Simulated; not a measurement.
# Cd15InTe16: results and run times by method

The system is a supercell of composition Cd15InTe16 with a charge of +1 per cell. A run at the HSE06 level (32 atoms, 1×1×1 shifted k mesh) took 27 s, on one NVIDIA H100 GPU and 2 threads of an AMD EPYC 7R13 (Zen 3), building on an earlier run.

Cell: 32 atoms, edges of 11.356 Å, angles of 109.5°, 35.23 Å³ per atom. Single points with forces, run with an electronic-structure code. Settings: a 1×1×1 shifted k mesh; no spin polarisation. Each one ran with one NVIDIA H100 GPU and 2 threads of an AMD EPYC 7R13 (Zen 3).

| Method | Basis | Gap (eV) | Largest force (eV/Å) | Wall time | Notes |
| --- | --- | --- | --- | --- | --- |
| PBE | PAW (an earlier set), 550 eV | 1.81 | 0.017 | 7.0 s |  |
| r²SCAN | PAW (an earlier set), 500 eV | 2.16 | 0.077 | 5.4 s |  |
| HSE06 | PAW (an earlier set), 420 eV | – | 0.125 | 27 s | started from an earlier run; also populations and analysis of states |

No ratio to PBE is drawn for r²SCAN or HSE06, since the runs differ in settings. At one k point in this cell, the results of HSE06 may be off.

Times are wall-clock times, each measured once on a host shared with other jobs, which makes it rough. Other jobs may have used the GPU too. The times of the program are those of a development build of December 2026. Gaps lie between the cell's highest filled and lowest empty level on the k mesh. Results belong to these settings; their convergence is not shown here.
